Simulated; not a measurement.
# What PBE and r²SCAN cost for BaSrBr4

The system is a crystal of composition BaSrBr4. A run at the r²SCAN level (6 atoms, 6×6×2 k mesh) took 25 s, on 1 thread of an Intel Xeon Platinum 8488C (Sapphire Rapids), building on an earlier run.

Cell: 6 atoms, space group P-3m1, edges of 4.780, 4.780 and 14.011 Å, angles of 90°, 90° and 120°, 46.22 Å³ per atom. Single points, computed with an electronic-structure code. Settings: a 6×6×2 k mesh; no spin polarisation. Hardware for each run: 1 thread of an Intel Xeon Platinum 8488C (Sapphire Rapids).

| Method | Basis | Gap (eV) | Pressure (GPa) | Wall time | Notes |
| --- | --- | --- | --- | --- | --- |
| PBE | PAW, 420 eV | 4.52 | 0.0 | 74 s | also forces, stress, bands on a path, DOS, Bader charges and populations |
| r²SCAN | PAW, 500 eV | 5.18 | – | 25 s | started from an earlier run; also analysis of states |

No cost ratio is given, since the runs differ in settings.

The r²SCAN run was launched with `dft run input.yaml --threads 1 --pin off --max-ram 2560MiB --backend cpu --events-out ev --progress --plain --runs-dir out`.

Times are wall-clock times, each measured once on a shared host, where other jobs can slow it. The times of the program are those of a development build of December 2026. Gaps are read on the k mesh, which can miss the band edges. The results hold for the settings shown, and need not be converged.
